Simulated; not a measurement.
# How long does r²SCAN take for SnGeSiH2F?

SnGeSiH2F (SMILES [F][Sn+]=[Ge]=[SiH2]) has 6 atoms, and is taken here with a charge of +1 and with spin multiplicity 1. A run at the r²SCAN-D4/def2-SVP level (100 basis functions) took 2.6 s, on 1 thread of an Intel Xeon Platinum 8375C (Ice Lake). Every run below took under ten seconds.

Neighbour distances: Sn–Ge 2.66 Å, Sn–F 2.15 Å, Ge–Si 2.38 Å, Si–H 1.47 to 1.48 Å. Single points, computed with an electronic-structure code. Each run used 1 thread of an Intel Xeon Platinum 8375C (Ice Lake).
- r²SCAN-D4 (def2-SVP, 100 functions; no search from other starts; core potential): 2.6 s; energy −2681.15120 hartree, HOMO–LUMO gap 1.85 eV
- HF (STO-3G, 61 functions): 1.4 s; energy −8399.60780 hartree

No ratio is drawn from the two times, since the runs differ in settings.

The r²SCAN-D4/def2-SVP run was launched with `dft run input.yaml --threads 1 --pin off --max-ram 2610MiB --events-out events.jsonl --progress --plain --runs-dir runs`.

Times are wall-clock times, each measured once on a host shared with other jobs, which makes it rough. The program was a development build of December 2026, and later builds may differ in speed. Unless noted, its times include a search for a lower state from other starts. The results hold for the settings shown, and need not be converged.
